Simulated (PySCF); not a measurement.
# Timings for CH4O4: CAM-B3LYP and PBE0

CH4O4 (SMILES O.O.O=C=O) has 9 atoms, and is taken here as neutral and with spin multiplicity 1. An NMR calculation at the PBE0/pcSseg-2 level (236 basis functions) finished in 40 s in PySCF, on 1 thread of an Arm Neoverse N1. Every run below took under a minute.

Neighbour distances: C–O 1.16 Å, O–H 0.96 to 0.97 Å. No bond of normal length joins CO2, H2O and H2O, which come within 1.89 Å. NMR calculation with field gradients, computed with PySCF 2.14.0 (with in-house routines). Settings: pcSseg-2 (236 functions); density fitting. PBE0 took 40 s on 1 thread of an Arm Neoverse N1. Result: mean C shielding 51.5 ppm, mean H shielding 29.25 ppm, HOMO–LUMO gap 8.90 eV.

Another geometry was used too. Neighbour distances: C–O 1.16 Å, O–H 0.96 to 0.97 Å. No bond of normal length joins H2O, H2O and CO2, which come within 1.88 Å. TDDFT calculation with polarisability, computed with PySCF 2.14.0 (with in-house routines). Settings: def2-SVPD (144 functions); density fitting. CAM-B3LYP (6 singlets and 2 triplets) took 13 s on 1 thread of an Arm Neoverse V2. Result: lowest singlet excitation 7.66 eV, HOMO–LUMO gap 10.97 eV.

Each time is the wall time of a single run on a host shared with other jobs, which makes it rough. Results belong to these settings; their convergence is not shown here.
